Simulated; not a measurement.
# C4H6BBr at 3 levels of theory: results, times and hardware

C4H6BBr (SMILES [CH2+][C-]1[CH+][CH-][BH2-][Br+]1) has 12 atoms, and is taken here as neutral and with spin multiplicity 1. A run at the CCSD(T)/def2-SVP level (132 basis functions) needed 16 s, on 2 threads of an Intel Xeon 6975P-C (Granite Rapids).

Neighbour distances include: C–Br 1.95 Å, B–Br 2.25 Å, C–C 1.35 to 1.45 Å, B–C 1.58 Å. Single points, computed with an electronic-structure code. Each run used 2 threads of an Intel Xeon 6975P-C (Granite Rapids).
- MP2 (def2-TZVPP, 287 functions; 14 frozen orbitals): 10 s; energy −2753.09219 hartree, correlation energy −1.03484 hartree
- CCSD(T) (def2-SVP, 132 functions; 14 frozen orbitals): 16 s; energy −2752.48181 hartree, correlation energy −0.93756 hartree

No cost ratio is given, since the runs differ in settings.

Another geometry was used too. Neighbour distances include: C–Br 1.95 Å, B–Br 2.22 Å, C–C 1.33 to 1.44 Å, B–C 1.58 Å. Single point, computed with an electronic-structure code. Settings: def2-SVP (132 functions); no search from other starts. r²SCAN-D4 took 1.6 s on 2 threads of an Intel Xeon 6975P-C (Granite Rapids). Result: energy −2754.41559 hartree, HOMO–LUMO gap 4.05 eV.

The CCSD(T)/def2-SVP run was launched with `dft run input.yaml --threads 2 --pin off --max-ram 5220MiB --events-out events.jsonl --progress --plain --runs-dir runs`.

Times are wall-clock times, each measured once on a host shared with other jobs, which makes it rough. The times of the program are those of a development build of December 2026. Unless noted, its times include a search for a lower state from other starts. The results hold for the settings shown, and need not be converged.
